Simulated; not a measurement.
# CH9AlSi2: results and run times by method

CH9AlSi2 (SMILES [AlH2][CH]([SiH3])[SiH3]) has 13 atoms, and is taken here as neutral and with spin multiplicity 3, which need not be its ground state. A run at the PBE0/def2-TZVPD level (247 basis functions) needed 39 s, on 2 threads of an Arm Neoverse V2.

Neighbour distances include: Si–C 1.88 Å, Al–C 1.96 Å, Si–H 1.49 to 1.50 Å, Al–H 1.59 Å. Single point, computed with an electronic-structure code. Settings: def2-TZVPD (247 functions); unrestricted. PBE0 took 39 s on 2 threads of an Arm Neoverse V2. Result: energy −864.36704 hartree.

Another geometry was used too. Neighbour distances include: Si–C 1.91 Å, Al–C 1.99 Å, Si–H 1.47 Å, Al–H 1.55 to 1.56 Å. Single point, run with an electronic-structure code. Settings: def2-SVP (113 functions); unrestricted; no search from other starts. r²SCAN-D4 took 6.3 s on 2 threads of an Arm Neoverse V2. Result: energy −864.35087 hartree.

The PBE0/def2-TZVPD run was launched with `dft run input.yaml --threads 2 --pin off --max-ram 4350MiB --events-out events.jsonl --progress --plain --runs-dir runs`.

Times are wall-clock times, each measured once on a shared host, where other jobs can slow it. The program was a development build of December 2026, and later builds may differ in speed. Unless noted, its times include a search for a lower state from other starts. The results hold for the settings shown, and need not be converged.
